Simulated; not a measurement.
# What r²SCAN and PBE0 cost for K2LiInAs2

The system is a periodic cell of composition K2LiInAs2. A run at the PBE0 level (24 atoms, 2×2×4 k mesh) took 4.3 min, on 6 threads of an Intel Xeon 6975P-C (Granite Rapids). Every run below took under five minutes.

Cell: 24 atoms, space group Cmce, edges of 10.114, 10.114 and 6.403 Å, angles of 90°, 90° and 100.8°, 26.81 Å³ per atom. Single points with forces, stress, DOS, Bader charges, populations and fields on a grid, computed with an electronic-structure code. Settings: no spin polarisation. Hardware for each run: 6 threads of an Intel Xeon 6975P-C (Granite Rapids).

| Method | Basis | k mesh | Gap (eV) | Pressure (GPa) | Largest force (eV/Å) | Wall time | Notes |
| --- | --- | --- | --- | --- | --- | --- | --- |
| r²SCAN | PAW (an earlier set), 500 eV | 4×4×6 | 1.14 | 0.0 | 0.007 | 2.1 min | also bands on a path |
| PBE0 | PAW (an earlier set), 420 eV | 2×2×4 | 1.93 | 0.0 | 0.069 | 4.3 min |  |

No ratio is drawn from the two times, since the runs differ in settings.

Starting cell: 24 atoms, space group Cmce, edges of 10.073, 10.073 and 6.392 Å, angles of 90°, 90° and 100.7°, 26.55 Å³ per atom. Relaxation of cell and atoms, run with an electronic-structure code. Settings: plane waves to 500 eV with PAW (an earlier set); a 4×4×4 k mesh; no spin polarisation. r²SCAN took 2.2 min on 6 threads of an Intel Xeon 6975P-C (Granite Rapids). Result: relaxed volume 26.81 Å³/atom, gap 1.14 eV.

The PBE0 run was launched with `dft run input.yaml --threads 6 --pin off --max-ram 14336MiB --backend cpu --events-out ev --progress --plain --runs-dir out`.

Each time is the wall time of a single run on a host shared with other jobs, which makes it rough. The program was a development build of December 2026, and later builds may differ in speed. Gaps are read on the k mesh, which can miss the band edges. Results belong to these settings; their convergence is not shown here.
